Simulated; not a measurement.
# What PBEsol and r²SCAN cost for La2NCl3

The system is a crystal of composition La2NCl3. A relaxation of cell and atoms at the r²SCAN+rVV10 level (6 atoms, 6×6×6 k mesh) needed 12 min, on 2 threads of an Intel Xeon at 2.5 GHz (Skylake/Cascade Lake).

Starting cell: 6 atoms, space group Cmmm, edges of 10.853, 10.853 and 3.942 Å, angles of 90°, 90° and 158°, 29.01 Å³ per atom. Relaxation of cell and atoms, run with an electronic-structure code. Settings: plane waves to 500 eV with PAW; a 6×6×6 k mesh; no spin polarisation. r²SCAN+rVV10 took 12 min on 2 threads of an Intel Xeon at 2.5 GHz (Skylake/Cascade Lake). Result: relaxed volume 28.58 Å³/atom, no gap.

Starting cell: 6 atoms, space group Cmmm, edges of 6.576, 6.576 and 4.426 Å, angles of 90°, 90° and 129.4°, 24.65 Å³ per atom. Relaxation of cell and atoms, computed with an electronic-structure code. Settings: plane waves to 420 eV with PAW; a 4×4×6 k mesh; no spin polarisation. PBEsol took 6.7 min on 2 threads of an Intel Xeon at 2.5 GHz (Skylake/Cascade Lake). Result: relaxed volume 29.01 Å³/atom, no gap.

The r²SCAN+rVV10 run was launched with `dft run input.yaml --threads 2 --pin off --max-ram 2211MiB --backend cpu --events-out ev --progress --plain --runs-dir out`.

Times are wall-clock times, each measured once on a host shared with other jobs, which makes it rough. The times of the program are those of a development build of December 2026. The results hold for the settings shown, and need not be converged.
